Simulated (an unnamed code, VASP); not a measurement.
# What PBE and r²SCAN cost for Ga2SbN

The system is a crystal of composition Ga2SbN. A run at the r²SCAN level (8 atoms, 8×4×6 k mesh) took 34 min in VASP, with 1 MPI rank on an AMD EPYC (Zen 5).

Cell: 8 atoms, space group Pmn2_1, edges of 3.156, 9.036 and 5.336 Å, angles of 90°, 19.02 Å³ per atom. Single points with forces and stress, computed with VASP 6.6.1. Settings: an 8×4×6 k mesh; no spin polarisation. Hardware for each run: 1 MPI rank on an AMD EPYC (Zen 5).

| Method | Basis | Gap (eV) | Pressure (GPa) | Largest force (eV/Å) | Wall time | Notes |
| --- | --- | --- | --- | --- | --- | --- |
| PBE | PAW (Ga_d, N, Sb), 600 eV | none | 2.6 | 0.228 | 8.6 min | also fields on a grid |
| r²SCAN | PAW (Ga_d, N, Sb), 660 eV | none | 0.1 | 0.089 | 34 min |  |

No ratio is drawn from the two times, since the runs differ in settings. The time of r²SCAN includes a first step with PBE, which took 9.8 min.

Starting cell: 8 atoms, space group Pmn2_1, edges of 3.118, 9.325 and 5.454 Å, angles of 90°, 19.82 Å³ per atom. Relaxation of cell and atoms, computed with the unnamed code. Settings: plane waves to 500 eV with PAW; an 8×4×4 k mesh; no spin polarisation; r²SCAN. Result: relaxed volume 19.02 Å³/atom, no gap.

Each step of the r²SCAN (VASP) run was launched with `mpirun -np 1 vasp_std > vasp.out`.

Each time is the wall time of a single run on a host shared with other jobs, which makes it rough. The results hold for the settings shown, and need not be converged.
